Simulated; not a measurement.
# The cost of calculations on AlNH3S

AlNH3S has 6 atoms, and is taken here as neutral and with spin multiplicity 2. A run at the CCSD(T)/def2-TZVPP level (157 basis functions) took 63 s, on 2 threads of an Arm Neoverse V1. Every run below took under five minutes.

Neighbour distances include: N–S 1.70 Å, Al–N 1.80 Å, S–H 1.35 Å, Al–H 1.60 Å. Single points, run with an electronic-structure code. Settings: def2-TZVPP (157 functions); unrestricted. Each one ran with 2 threads of an Arm Neoverse V1.

| Method | Energy (hartree) | Correlation energy (hartree) | Wall time | Notes |
| --- | --- | --- | --- | --- |
| PBE-D4 | −696.81563 | – | 2.6 s |  |
| r²SCAN-D4 | −697.10105 | – | 7.0 s |  |
| B3LYP-D4 | −697.23608 | – | 3.9 s |  |
| PBE0-D4 | −696.87083 | – | 4.0 s |  |
| ωB97M-V | −697.11895 | – | 14 s |  |
| CCSD(T) | −696.16520 | −0.50007 | 63 s | 11 frozen orbitals |

No ratio to PBE-D4 is drawn for the higher levels, because of different settings or searches for a lower state.

The CCSD(T) run was launched with `dft run in.yaml --threads 2 --pin off --events-out ev --progress --plain --max-ram 4352MiB`.

Each time is the wall time of a single run on a shared host, where other jobs can slow it. The program was a development build of December 2026, and later builds may differ in speed. Unless noted, its times include a search for a lower state from other starts. The results hold for the settings shown, and need not be converged.
